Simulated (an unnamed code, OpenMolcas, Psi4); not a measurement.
# C5H12O: results and run times by method

C5H12O (SMILES COC(C)(C)C) has 18 atoms, and is taken here as neutral and with spin multiplicity 3, which need not be its ground state. A run at the CCSD(T)/6-31G level (78 basis functions) needed 62 s in the unnamed code, on 1 thread of an Arm Neoverse V2.

Neighbour distances: C–O 1.40 to 1.43 Å, C–C 1.52 Å, C–H 1.09 to 1.10 Å. Single points, computed with the unnamed code. Settings: unrestricted.

| Method | Basis | Energy (hartree) | Correlation energy (hartree) | Wall time | Hardware | Notes |
| --- | --- | --- | --- | --- | --- | --- |
| HF | 3-21G (78 functions) | −269.35854 | – | 7.5 s | 1 thread, Arm Neoverse V1 |  |
| B3LYP | 6-31G* (114 functions) | −272.68024 | – | 65 s | 1 thread, Arm Neoverse V1 |  |
| MP2 | 6-31G (78 functions) | −271.31591 | −0.57497 | 6.3 s | 1 thread, Arm Neoverse V2 | 6 frozen orbitals |
| CCSD | 6-31G (78 functions) | −271.38872 | −0.64778 | 43 s | 1 thread, Arm Neoverse V2 | 6 frozen orbitals |
| CCSD(T) | 6-31G (78 functions) | −271.40711 | −0.66617 | 62 s | 1 thread, Arm Neoverse V2 | 6 frozen orbitals |

No ratio to HF/3-21G is drawn for the higher levels, since the runs differ in hardware or settings. MP2/6-31G gives 86 % of the correlation energy of CCSD(T)/6-31G.

The geometry is the same as above. Single points, run with OpenMolcas 26.06. Settings: 6-31G* (108 functions); unrestricted. Each run used 1 thread of an Intel Xeon 6975P-C (Granite Rapids).

| Method | Energy (hartree) | Dipole (D) |
| --- | --- | --- |
| PBE | −272.31775 | 2.20 |
| r²SCAN | −272.50499 | 2.59 |
| HF | −270.84528 | 0.57 |
| B3LYP | −272.67544 | 2.19 |

The geometry is the same as above. Single point, computed with Psi4 1.11. Settings: 6-31G* (108 functions); unrestricted; density fitting for correlation. B2PLYP (6 frozen orbitals) result: energy −272.32142 hartree.

The CCSD(T)/6-31G run was launched with `dft run input.yaml --threads 1 --pin off --max-ram 3480MiB --events-out events.jsonl --progress --plain --runs-dir runs`.

Each time is the wall time of a single run on a shared host, where other jobs can slow it. The unnamed code was a development build of December 2026, and later builds may differ in speed. Unless noted, its times include a search for a lower state from other starts. Results belong to these settings; their convergence is not shown here.
